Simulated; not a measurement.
# C4H4ClFSi: results and run times by method

C4H4ClFSi (SMILES FC1=CC=C[SiH]1Cl) has 11 atoms, and is taken here as neutral and with spin multiplicity 1. A run at the r²SCAN-D4/def2-SVP level (126 basis functions) finished in 1.8 s, on 2 threads of an Intel Xeon Platinum 8488C (Sapphire Rapids). Every run below took under ten seconds.

Neighbour distances include: Si–Cl 2.01 Å, Si–C 1.89 to 1.91 Å, C–F 1.35 Å, C–C 1.34 to 1.46 Å. Single points, computed with an electronic-structure code. Each one ran with 2 threads of an Intel Xeon Platinum 8488C (Sapphire Rapids).

| Method | Basis | Energy (hartree) | HOMO–LUMO gap (eV) | Wall time | Notes |
| --- | --- | --- | --- | --- | --- |
| r²SCAN-D4 | def2-SVP (126 functions) | −1003.75378 | 3.16 | 1.8 s | no search from other starts |
| HF | STO-3G (47 functions) | −990.17703 | – | 0.26 s |  |

No ratio is drawn from the two times, since the runs differ in settings.

The r²SCAN-D4/def2-SVP run was launched with `dft run input.yaml --threads 2 --pin off --max-ram 5220MiB --events-out events.jsonl --progress --plain --runs-dir runs`.

Times are wall-clock times, each measured once on a host shared with other jobs, which makes it rough. The times of the program are those of a development build of December 2026. Unless noted, its times include a search for a lower state from other starts. Results belong to these settings; their convergence is not shown here.
